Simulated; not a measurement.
# Timings for CHFO: r²SCAN, CCSD(T) and more

CHFO (SMILES O[C]F) has 4 atoms, and is taken here as neutral and with spin multiplicity 3, which need not be its ground state. A run at the CCSD(T)/def2-TZVPP level (107 basis functions) took 28 s, on 1 thread of an Arm Neoverse V2.

Neighbour distances: C–F 1.35 Å, C–O 1.32 Å, O–H 0.98 Å. Single points, run with an electronic-structure code. Settings: unrestricted. Hardware for each run: 1 thread of an AMD EPYC (Zen 3).
- r²SCAN-D4 (def2-SVP, 47 functions; no search from other starts): 4.2 s; energy −213.35610 hartree
- HF (STO-3G, 16 functions): 0.68 s; energy −209.74323 hartree

No ratio is drawn from the two times, since the runs differ in settings. A busy host probably lengthened the run of r²SCAN-D4/def2-SVP.

Another geometry was used too. Neighbour distances: C–F 1.32 Å, C–O 1.32 Å, O–H 0.97 Å. Single point, run with an electronic-structure code. Settings: def2-TZVPP (107 functions); unrestricted. CCSD(T) (3 frozen orbitals) took 28 s on 1 thread of an Arm Neoverse V2. Result: energy −213.34589 hartree, correlation energy −0.62100 hartree.

The CCSD(T)/def2-TZVPP run was launched with `dft run input.yaml --threads 1 --pin off --max-ram 2610MiB --events-out events.jsonl --progress --plain --runs-dir runs`.

Each time is the wall time of a single run on a shared host, where other jobs can slow it. The times of the program are those of a development build of December 2026. Unless noted, its times include a search for a lower state from other starts. Results belong to these settings; their convergence is not shown here.
